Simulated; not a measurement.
# EuPtGe3: results and run times by method

The system is a crystal of composition EuPtGe3. A relaxation of cell and atoms at the r²SCAN level (5 atoms, 10×10×10 k mesh) finished in 3.4 min, on 8 threads of an Intel Xeon Platinum 8259CL (Cascade Lake). Every run below took under five minutes.

Starting cell: 5 atoms, space group I4mm, edges of 5.959 Å, angles of 135.9°, 135.9° and 64.2°, 20.25 Å³ per atom. Relaxations of cell and atoms, run with an electronic-structure code. Further output: populations. Settings: a 10×10×10 k mesh; spin-polarised.

| Method | Basis | Relaxed volume (Å³/atom) | Gap (eV) | Net moment (μB) | Wall time | Hardware | Notes |
| --- | --- | --- | --- | --- | --- | --- | --- |
| PBE | PAW, 420 eV | 20.60 | none | 6.83 | 3.7 min | 4 threads, Arm Neoverse V1 |  |
| PBEsol | PAW, 420 eV | 19.64 | none | 6.81 | 2.0 min | 8 threads, Arm Neoverse V1 | also fields on a grid |
| r²SCAN | PAW, 500 eV | 20.11 | none | 6.85 | 3.4 min | 8 threads, Intel Xeon Platinum 8259CL (Cascade Lake) | also fields on a grid |

No ratio to PBE is drawn for r²SCAN, since the runs differ in hardware and settings.

The r²SCAN run was launched with `dft run input.yaml --threads 8 --pin off --max-ram 14336MiB --backend cpu --events-out ev --progress --plain --runs-dir out`.

Times are wall-clock times, each measured once on a shared host, where other jobs can slow it. The program was a development build of December 2026, and later builds may differ in speed. With spin, its times can include a search for a lower state. Some runs may not have reached the lowest state. Results belong to these settings; their convergence is not shown here.
